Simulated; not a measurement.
# The cost of calculations on Cd10H30Te10

Cd10H30Te10 has 50 atoms, and is taken here as neutral and with spin multiplicity 3, which need not be its ground state. A run at the PBE0-D4/def2-TZVP level (1080 basis functions) finished in 49 s, on one NVIDIA H100 GPU and 11 threads of an AMD EPYC 7R13 (Zen 3). Every run below took under a minute.

Neighbour distances: Cd–Te 2.83 to 3.37 Å, Cd–Cd 3.56 to 3.59 Å, Te–H 1.68 to 1.72 Å, Cd–H 1.69 to 2.08 Å. Single points, run with an electronic-structure code. Settings: def2-TZVP (1080 functions); unrestricted; no search from other starts; density fitting; core potential. Each run used one NVIDIA H100 GPU and 11 threads of an AMD EPYC 7R13 (Zen 3).

| Method | Energy (hartree) | Wall time | Notes |
| --- | --- | --- | --- |
| PBE-D4 | −4375.83935 | 34 s | started from an earlier run |
| PBE0-D4 | −4375.91254 | 49 s |  |

No cost ratio is given, since the runs differ in settings.

The PBE0-D4 run was launched with `dft run in.yaml --threads 11 --pin off --events-out ev --progress --plain --max-ram 174080MiB --backend cuda --devices 0, --max-vram 75GiB`.

Each time is the wall time of a single run on a shared host, where other jobs can slow it. The program was a development build of December 2026, and later builds may differ in speed. Results belong to these settings; their convergence is not shown here.
